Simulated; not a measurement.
# How long does CCSD(T) take for CH3AlOS?

CH3AlOS has 7 atoms, and is taken here as neutral and with spin multiplicity 1. A run at the CCSD(T)/def2-TZVPP level (188 basis functions) took 46 s, on 2 threads of an Arm Neoverse V2. Every run below took under a minute.

Neighbour distances include: Al–S 2.41 Å, C–S 1.64 Å, Al–O 1.70 Å, Al–C 1.94 Å. Single points, computed with an electronic-structure code. Settings: def2-TZVPP (188 functions). Hardware for each run: 2 threads of an Arm Neoverse V2.
- PBE-D4: 2.1 s; energy −755.41814 hartree
- r²SCAN-D4: 5.0 s; energy −755.74093 hartree
- B3LYP-D4: 2.7 s; energy −755.90475 hartree
- PBE0-D4: 2.7 s; energy −755.47288 hartree, HOMO–LUMO gap 4.11 eV
- ωB97M-V: 11 s; energy −755.77846 hartree
- CCSD(T) (12 frozen orbitals): 46 s; energy −754.73411 hartree, correlation energy −0.70779 hartree

On like hardware and at like settings, r²SCAN-D4 took about 2.3 times as long as PBE-D4, ωB97M-V about 4.9 times and CCSD(T) about 21 times.

The CCSD(T) run was launched with `dft run in.yaml --threads 2 --pin off --events-out ev --progress --plain --max-ram 4352MiB`.

Times are wall-clock times, each measured once on a shared host, where other jobs can slow it. The program was a development build of December 2026, and later builds may differ in speed. Unless noted, its times include a search for a lower state from other starts. Results belong to these settings; their convergence is not shown here.
